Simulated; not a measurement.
# The cost of calculations on MgSi24O48

The system is a supercell of composition MgSi24O48. A run at the HSE06 level (73 atoms, 1×1×1 shifted k mesh) finished in 18 s, on one NVIDIA GB300 GPU and 8 threads of an Arm Neoverse V2.

Cell: 73 atoms, edges of 9.902, 9.902 and 10.886 Å, angles of 90°, 90° and 120°, 12.66 Å³ per atom. Single points with forces, populations and analysis of states, computed with an electronic-structure code. Settings: a 1×1×1 shifted k mesh; no spin polarisation; symmetry off. Hardware for each run: one NVIDIA GB300 GPU and 8 threads of an Arm Neoverse V2.
- r²SCAN (plane waves to 500 eV with PAW): 5.0 s; gap 3.47 eV, largest force 0.493 eV/Å
- HSE06 (plane waves to 420 eV with PAW): 18 s; gap 4.28 eV, largest force 0.671 eV/Å

No ratio is drawn from the two times, since the runs differ in settings.

The HSE06 run was launched with `dft run in.yaml --threads 8 --pin off --max-ram 118750MiB --runs-dir r --events-out ev --progress --plain --backend cuda --devices 0,`.

Each time is the wall time of a single run on a shared host, where other jobs can slow it. Other jobs may have used the GPU too. The program was a development build of December 2026, and later builds may differ in speed. Gaps lie between the cell's highest filled and lowest empty level on the k mesh. The 1×1×1 mesh is coarse, and a denser one would cost more. The results hold for the settings shown, and need not be converged.
